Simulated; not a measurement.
# The cost of calculations on LiAlSiH4O

LiAlSiH4O has 8 atoms, and is taken here as neutral and with spin multiplicity 1. A run at the CCSD(T)/def2-TZVPP level (190 basis functions) finished in 37 s, on 2 threads of an Arm Neoverse V1.

Neighbour distances include: Al–Si 2.55 Å, Si–O 1.73 Å, Al–O 1.78 Å, Li–Si 2.55 Å. Single points, computed with an electronic-structure code. Settings: def2-TZVPP (190 functions). Hardware for each run: 2 threads of an Arm Neoverse V1.
- PBE-D4: 2.5 s; energy −616.81512 hartree
- r²SCAN-D4: 5.5 s; energy −617.11275 hartree
- B3LYP-D4: 3.2 s; energy −617.27334 hartree
- PBE0-D4: 3.3 s; energy −616.87032 hartree, HOMO–LUMO gap 5.14 eV
- ωB97M-V: 11 s; energy −617.13507 hartree
- CCSD(T) (11 frozen orbitals): 37 s; energy −616.17768 hartree, correlation energy −0.55584 hartree

With matching settings and hardware, r²SCAN-D4 took about 2.2 times as long as PBE-D4, ωB97M-V about 4.4 times and CCSD(T) about 15 times.

The CCSD(T) run was launched with `dft run in.yaml --threads 2 --pin off --events-out ev --progress --plain --max-ram 4352MiB`.

Each time is the wall time of a single run on a host shared with other jobs, which makes it rough. The program was a development build of December 2026, and later builds may differ in speed. Unless noted, its times include a search for a lower state from other starts. Results belong to these settings; their convergence is not shown here.
